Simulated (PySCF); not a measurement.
# Timings for C7H3ClOS2: KT2 and PBE0

C7H3ClOS2 (SMILES O=Cc1sc2sccc2c1Cl) has 14 atoms, and is taken here as neutral and with spin multiplicity 1. An NMR calculation at the PBE0/6-31G* level (172 basis functions) took 32 s in PySCF, on 1 thread of an Arm Neoverse V1. Every run below took under a minute.

Neighbour distances include: C–Cl 1.71 Å, C–S 1.72 to 1.76 Å, C–O 1.21 Å, C–C 1.35 to 1.44 Å. NMR calculation, run with PySCF 2.14.0 (with in-house routines). Settings: 6-31G* (172 functions); density fitting. PBE0 took 32 s on 1 thread of an Arm Neoverse V1. Result: mean C shielding 58.8 ppm, mean H shielding 24.22 ppm, HOMO–LUMO gap 4.86 eV.

Another geometry was used too. Neighbour distances include: C–Cl 1.71 Å, C–S 1.71 to 1.75 Å, C–O 1.21 Å, C–C 1.35 to 1.45 Å. NMR calculation, run with PySCF 2.14.0 (with in-house routines). Settings: 6-31G* (172 functions); density fitting. KT2 took 53 s on 1 thread of an Arm Neoverse V1. Result: mean C shielding 68.1 ppm, mean H shielding 24.33 ppm, HOMO–LUMO gap 3.16 eV.

Each time is the wall time of a single run on a shared host, where other jobs can slow it. Results belong to these settings; their convergence is not shown here.
